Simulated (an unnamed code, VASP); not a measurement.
# Cd7InSbTe7 at 2 levels of theory: results, times and hardware

The system is an interface cell of composition Cd7InSbTe7. A run at the HSE06 level (16 atoms, 4×3×1 k mesh) took 64 s in the unnamed code, on one NVIDIA H100 GPU and 4 threads of an AMD EPYC 7R13 (Zen 3).

Cell: 16 atoms, edges of 4.610, 6.520 and 18.322 Å, angles of 90°. Single point with forces, populations, fields on a grid and analysis of states, run with the unnamed code. Settings: plane waves to 420 eV with PAW; a 4×3×1 k mesh; no spin polarisation. HSE06 took 64 s on one NVIDIA H100 GPU and 4 threads of an AMD EPYC 7R13 (Zen 3). Result: gap 1.31 eV, largest force 0.143 eV/Å.

The cell is the same as above. Single point with forces and stress, computed with VASP 6.6.1. Settings: plane waves to 400 eV with PAW (Cd, In_d, Sb, Te); a 6×4×2 k mesh; no spin polarisation. PBEsol result: gap 0.42 eV, largest force 0.009 eV/Å.

The HSE06 run was launched with `dft run in.yaml --threads 4 --pin off --max-ram 61750MiB --runs-dir r --events-out ev --progress --plain --backend cuda --devices 0, --max-vram 37GiB`.

Times are wall-clock times, each measured once on a host shared with other jobs, which makes it rough. Other jobs may have used the GPU too. The unnamed code was a development build of December 2026, and later builds may differ in speed. Gaps lie between the cell's highest filled and lowest empty level on the k mesh. The results hold for the settings shown, and need not be converged.
